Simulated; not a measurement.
# GeH4O2 at 2 levels of theory: results, times and hardware

GeH4O2 has 7 atoms, and is taken here as neutral and with spin multiplicity 1. A geometry optimisation at the B3LYP/def2-SVP level (80 basis functions) took 75 s, on 1 thread of an Arm Neoverse V1. Every run below took under five minutes.

Neighbour distances at the start: Ge–O 1.79 to 1.82 Å, O–H 0.97 Å, H–H 0.72 Å. No bond of normal length joins GeH2O2 and H2, which come within 2.75 Å. Geometry optimisation, computed with an electronic-structure code. Settings: def2-SVP (80 functions). B3LYP took 75 s on 1 thread of an Arm Neoverse V1. Result: energy −2229.54509 hartree, dipole 1.86 D.

Neighbour distances at the start: Ge–O 1.80 to 1.83 Å, O–H 0.98 Å, H–H 0.72 Å. No bond of normal length joins GeH2O2 and H2, which come within 2.75 Å. Geometry optimisation, computed with an electronic-structure code. Settings: def2-SVP (80 functions). PBE-D4 took 50 s on 1 thread of an Arm Neoverse V2. Result: energy −2229.02224 hartree, dipole 1.83 D.

The B3LYP run was launched with `dft run input.yaml --threads 1 --pin off --max-ram 2048MiB --backend cpu --events-out ev --progress --plain --runs-dir out`.

Each time is the wall time of a single run on a shared host, where other jobs can slow it. The times of the program are those of a development build of December 2026. Unless noted, its times include a search for a lower state from other starts. The results hold for the settings shown, and need not be converged.
